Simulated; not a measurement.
# What PBE and HSE06 cost for WMo17S36

The system is a supercell of composition WMo17S36. A run at the HSE06 level (54 atoms, 1×1×1 shifted k mesh) took 3.1 min, on 8 threads of an Arm Neoverse V1, building on an earlier run. Every run below took under five minutes.

Cell: 54 atoms, edges of 9.367, 9.367 and 12.083 Å, angles of 90°, 90° and 120°, 17.00 Å³ per atom. Single points with forces, run with an electronic-structure code. Settings: a 1×1×1 shifted k mesh; no spin polarisation. Each one ran with 8 threads of an Arm Neoverse V1.
- PBE (plane waves to 550 eV with PAW (an earlier set)): 20 s; gap 1.65 eV, largest force 0.014 eV/Å
- r²SCAN (plane waves to 500 eV with PAW (an earlier set)): 21 s; gap 1.79 eV, largest force 0.248 eV/Å
- HSE06 (plane waves to 420 eV with PAW (an earlier set); started from an earlier run; also populations and analysis of states): 3.1 min; largest force 0.572 eV/Å

No ratio to PBE is drawn for r²SCAN or HSE06, since the runs differ in settings. At one k point in this cell, the results of HSE06 may be off.

The HSE06 run was launched with `dft run input.yaml --threads 8 --pin off --max-ram 18841MiB --backend cpu --events-out ev --progress --plain --runs-dir out`.

Each time is the wall time of a single run on a host shared with other jobs, which makes it rough. The times of the program are those of a development build of December 2026. Gaps lie between the cell's highest filled and lowest empty level on the k mesh. The 1×1×1 mesh is coarse, and a denser one would cost more. Results belong to these settings; their convergence is not shown here.
